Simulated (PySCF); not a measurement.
# C2H4ErO2 at 4 levels of theory: results, times and hardware

C2H4ErO2 has 9 atoms, and is taken here with a charge of +3 and with spin multiplicity 1. A run at the CAM-B3LYP level (109 basis functions) needed 10 s in PySCF, on 2 threads of an Arm Neoverse V1, building on an earlier run. Every run below took under a minute.

Neighbour distances: Er–O 2.13 Å, C–O 1.25 Å, C–H 1.11 Å. Single points with forces, computed with PySCF 2.14.0. Settings: Er lcecp-1-SVP with ECP57, O def2-SVP, C def2-SVP, H def2-SVP (109 functions); density fitting; 11 f electrons in the core, outside the multiplicity; started from an earlier run. Each run used 2 threads of an Arm Neoverse V1.

| Method | Energy (hartree) | HOMO–LUMO gap (eV) | Wall time |
| --- | --- | --- | --- |
| BLYP | −265.85614 | 3.30 | 11 s |
| r²SCAN | −265.82310 | 4.36 | 13 s |
| CAM-B3LYP | −265.80694 | 7.98 | 10 s |
| ωB97X | −265.88695 | 10.70 | 9.2 s |

No ratio to BLYP is drawn for r²SCAN, CAM-B3LYP or ωB97X, because of a start from an earlier run.

The CAM-B3LYP run was launched with `OMP_NUM_THREADS=2 python run.py`.

Times are wall-clock times, each measured once on a host shared with other jobs, which makes it rough. Results belong to these settings; their convergence is not shown here.
